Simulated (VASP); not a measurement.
# CeAl2: results and run times by method

The system is a crystal of composition CeAl2. A run at the r²SCAN level (6 atoms, 5×5×5 k mesh) finished in 17 min in VASP, with 1 MPI rank on an AMD EPYC (Zen 5).

Cell: 6 atoms, space group Fd-3m, edges of 5.692 Å, angles of 60°, 21.74 Å³ per atom. Single point with populations, run with VASP 6.6.1. Settings: plane waves to 500 eV with PAW (Al, Ce); a 7×7×7 k mesh; spin-polarised. PBE took 3.7 min with 1 MPI rank on an AMD EPYC 7R13 (Zen 3). Result: no gap, pressure −2.4 GPa, net moment 1.86 μB.

Another cell: 6 atoms, space group Fd-3m, edges of 5.783 Å, angles of 60°, 22.79 Å³ per atom. Single point, computed with VASP 6.6.1. Settings: plane waves to 800 eV with PAW (Al, Ce); a 5×5×5 k mesh; no spin polarisation. r²SCAN took 17 min with 1 MPI rank on an AMD EPYC (Zen 5). Result: no gap, pressure −6.2 GPa.

The time of r²SCAN includes a first step with PBE, which took 2.2 min.

Each step of the r²SCAN run was launched with `mpirun -np 1 vasp_std > vasp.out`.

Each time is the wall time of a single run on a host shared with other jobs, which makes it rough. Some runs may not have reached the lowest state. Results belong to these settings; their convergence is not shown here.
